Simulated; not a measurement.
# Hf7TiO16 at 3 levels of theory: results, times and hardware

The system is a periodic cell of composition Hf7TiO16. A relaxation of cell and atoms at the r²SCAN level (24 atoms, 4×6×6 k mesh) needed 4.1 min, on 8 threads of an Intel Xeon Platinum 8259CL (Cascade Lake).

Starting cell: 24 atoms, space group P4/mmm, edges of 10.064, 5.032 and 5.032 Å, angles of 90°, 10.62 Å³ per atom. Relaxations of cell and atoms, run with an electronic-structure code. Settings: a 4×6×6 k mesh; no spin polarisation. Each run used 8 threads of an Intel Xeon Platinum 8259CL (Cascade Lake).
- PBE (plane waves to 420 eV with PAW (an earlier set); also fields on a grid): 2.5 min; relaxed volume 10.85 Å³/atom, gap 1.67 eV
- PBEsol (plane waves to 420 eV with PAW (an earlier set); also fields on a grid): 2.9 min; relaxed volume 10.51 Å³/atom, gap 1.72 eV
- r²SCAN (plane waves to 500 eV with PAW (an earlier set)): 4.1 min; relaxed volume 10.60 Å³/atom, gap 2.08 eV

No ratio to PBE is drawn for r²SCAN, since the runs differ in settings.

The r²SCAN run was launched with `dft run input.yaml --threads 8 --pin off --max-ram 24576MiB --backend cpu --events-out ev --progress --plain --runs-dir out`.

Times are wall-clock times, each measured once on a shared host, where other jobs can slow it. The times of the program are those of a development build of December 2026. Gaps are read on the k mesh, which can miss the band edges. The results hold for the settings shown, and need not be converged.
